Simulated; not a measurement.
# Ge2F5: results and run times by method

Ge2F5 has 7 atoms, and is taken here with a charge of −1 and with spin multiplicity 1. A run at the RPA@PBE/def2-TZVPD level (308 basis functions) finished in 15 s, on 4 threads of an Arm Neoverse V1, building on an earlier run.

Neighbour distances: Ge–F 1.81 to 2.01 Å. Single points, computed with an electronic-structure code. Settings: no search from other starts. Each run used 4 threads of an Arm Neoverse V1.

| Method | Basis | Energy (hartree) | Correlation energy (hartree) | HOMO–LUMO gap (eV) | Wall time | Notes |
| --- | --- | --- | --- | --- | --- | --- |
| PBE-D4 | def2-TZVPD (308 functions) | −4652.71307 | – | 4.66 | 4.6 s | started from an earlier run |
| B97M-V | def2-TZVPD (308 functions) | −4652.82698 | – | 5.07 | 16 s | started from an earlier run |
| r²SCAN-D4 | def2-TZVPD (308 functions) | −4653.57355 | – | 5.20 | 11 s | started from an earlier run; also forces |
| HF | aug-cc-pVTZ (348 functions) | −4648.49119 | – | – | 13 s |  |
| BHLYP-D4 | def2-TZVPD (308 functions) | −4653.57807 | – | 8.33 | 13 s | started from an earlier run |
| HSE06-D4 | def2-TZVPD (308 functions) | −4652.77403 | – | 5.79 | 11 s | started from an earlier run |
| PBE0-D4 | def2-TZVPD (308 functions) | −4652.79296 | – | 6.55 | 11 s | started from an earlier run |
| MP2 | def2-TZVPD (308 functions) | −4650.22102 | −1.76279 | – | 13 s | 23 frozen orbitals; started from an earlier run |
| RPA@PBE | def2-TZVPD (308 functions) | −4650.93196 | −2.61041 | – | 15 s | 23 frozen orbitals; started from an earlier run |

No ratio to PBE-D4/def2-TZVPD is drawn for the higher levels, because of different settings or a start from an earlier run.

The RPA@PBE/def2-TZVPD run was launched with `dft run in.yaml --threads 4 --pin off --events-out ev --progress --plain --max-ram 4787MiB`.

Each time is the wall time of a single run on a host shared with other jobs, which makes it rough. The times of the program are those of a development build of December 2026. The results hold for the settings shown, and need not be converged.
